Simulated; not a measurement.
# Timings for CHF2OSi: r²SCAN, CCSD(T) and more

CHF2OSi (SMILES O=C[Si+](F)F) has 6 atoms, and is taken here with a charge of +1 and with spin multiplicity 1. A run at the CCSD(T)/def2-SVP level (79 basis functions) took 5.1 s, on 1 thread of an Arm Neoverse V1.

Neighbour distances: Si–F 1.57 Å, Si–C 2.05 Å, C–O 1.17 Å, C–H 1.11 Å. Single points, run with an electronic-structure code. Each one ran with 1 thread of an Arm Neoverse V1.

| Method | Basis | Energy (hartree) | Correlation energy (hartree) | Wall time | Notes |
| --- | --- | --- | --- | --- | --- |
| MP2 | def2-TZVPP (180 functions) | −602.01255 | −0.97158 | 4.8 s | 9 frozen orbitals |
| CCSD(T) | def2-SVP (79 functions) | −601.31845 | −0.79397 | 5.1 s | 9 frozen orbitals |

No cost ratio is given, since the runs differ in settings.

Another geometry was used too. Neighbour distances: Si–F 1.56 Å, Si–C 2.03 Å, C–O 1.17 Å, C–H 1.11 Å. Single point, computed with an electronic-structure code. Settings: def2-SVP (79 functions); no search from other starts. r²SCAN-D4 took 1.9 s on 1 thread of an Arm Neoverse V1. Result: energy −602.33190 hartree.

The CCSD(T)/def2-SVP run was launched with `dft run input.yaml --threads 1 --pin off --max-ram 2610MiB --events-out events.jsonl --progress --plain --runs-dir runs`.

Times are wall-clock times, each measured once on a shared host, where other jobs can slow it. The times of the program are those of a development build of December 2026. Unless noted, its times include a search for a lower state from other starts. Results belong to these settings; their convergence is not shown here.
